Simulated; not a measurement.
# How long does CCSD(T) take for C6H4FN?

C6H4FN (SMILES N#CC1=CCC=C1F) has 12 atoms, and is taken here as neutral and with spin multiplicity 1. A run at the CCSD(T)/def2-SVP level (132 basis functions) took 21 s, on 4 threads of an Arm Neoverse V1.

Neighbour distances: C–F 1.32 Å, C–N 1.17 Å, C–C 1.35 to 1.50 Å, C–H 1.09 to 1.11 Å. Single points, computed with an electronic-structure code. Hardware for each run: 4 threads of an Arm Neoverse V1.

| Method | Basis | Energy (hartree) | Correlation energy (hartree) | Wall time | Notes |
| --- | --- | --- | --- | --- | --- |
| MP2 | def2-TZVPP (304 functions) | −384.88319 | −1.36638 | 8.7 s | 8 frozen orbitals |
| CCSD(T) | def2-SVP (132 functions) | −384.26638 | −1.19216 | 21 s | 8 frozen orbitals |

No ratio is drawn from the two times, since the runs differ in settings.

Another geometry was used too. Neighbour distances: C–F 1.33 Å, C–N 1.15 Å, C–C 1.34 to 1.49 Å, C–H 1.07 to 1.09 Å. Single point, computed with an electronic-structure code. Settings: def2-SVP (132 functions); no search from other starts. r²SCAN-D4 took 1.8 s on 4 threads of an Arm Neoverse V1. Result: energy −385.08300 hartree.

The CCSD(T)/def2-SVP run was launched with `dft run input.yaml --threads 4 --pin off --max-ram 7830MiB --events-out events.jsonl --progress --plain --runs-dir runs`.

Each time is the wall time of a single run on a host shared with other jobs, which makes it rough. The program was a development build of December 2026, and later builds may differ in speed. Unless noted, its times include a search for a lower state from other starts. Results belong to these settings; their convergence is not shown here.
